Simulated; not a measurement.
C6H19GeN3: results and run times by method

C6H19GeN3 has 29 atoms, and is taken here as neutral and with spin multiplicity 1. A run at the CCSD(T)/def2-SVP level (253 basis functions) needed 16 s, on one NVIDIA H100 GPU and 2 threads of an AMD EPYC 7R13 (Zen 3), building on an earlier run.

Neighbour distances: Ge–N 1.85 to 1.86 Å, C–N 1.45 Å, Ge–H 1.56 Å, C–H 1.11 to 1.12 Å. Single points, run with an electronic-structure code. Settings: no search from other starts. Each run used one NVIDIA H100 GPU and 2 threads of an AMD EPYC 7R13 (Zen 3).

Method     Basis                      Energy (hartree)  Correlation energy (hartree)  HOMO–LUMO gap (eV)  Dipole (D)  Wall time  Notes
PBE-D4     def2-SVP (253 functions)   −2479.93999       –                             4.89                –           7.0 s      started from an earlier run
r²SCAN-D4  def2-TZVP (441 functions)  −2481.23034       –                             5.30                0.36        8.0 s      density fitting; started from an earlier run; also forces
HF         6-31G (146 functions)      −2476.45194       –                             13.54               –           6.5 s
B3LYP-D4   6-31G (146 functions)      −2480.96772       –                             6.65                –           7.0 s
HSE06-D4   def2-TZVP (441 functions)  −2480.72550       –                             5.82                –           8.0 s      density fitting; started from an earlier run
PBE0-D4    def2-SVP (253 functions)   −2480.05525       –                             7.05                –           7.5 s      started from an earlier run
MP2        def2-TZVP (441 functions)  −2479.02407       −1.91184                      –                   –           7.0 s      18 frozen orbitals; started from an earlier run
RPA@PBE    def2-TZVP (441 functions)  −2480.10147       −3.11431                      –                   –           10 s       18 frozen orbitals; started from an earlier run
CCSD(T)    def2-SVP (253 functions)   −2478.19060       −1.77747                      –                   –           16 s       18 frozen orbitals; started from an earlier run

No ratio to PBE-D4/def2-SVP is drawn for the higher levels, because of different settings or a start from an earlier run.

The CCSD(T)/def2-SVP run was launched with:
    dft run in.yaml --threads 2 --pin off --events-out ev --progress --plain --max-ram 32768MiB --backend cuda --devices 0, --max-vram 18GiB

Times are wall-clock times, each measured once on a host shared with other jobs, which makes it rough. Other jobs may have used the GPU too. The program was a development build of December 2026, and later builds may differ in speed. The results hold for the settings shown, and need not be converged.
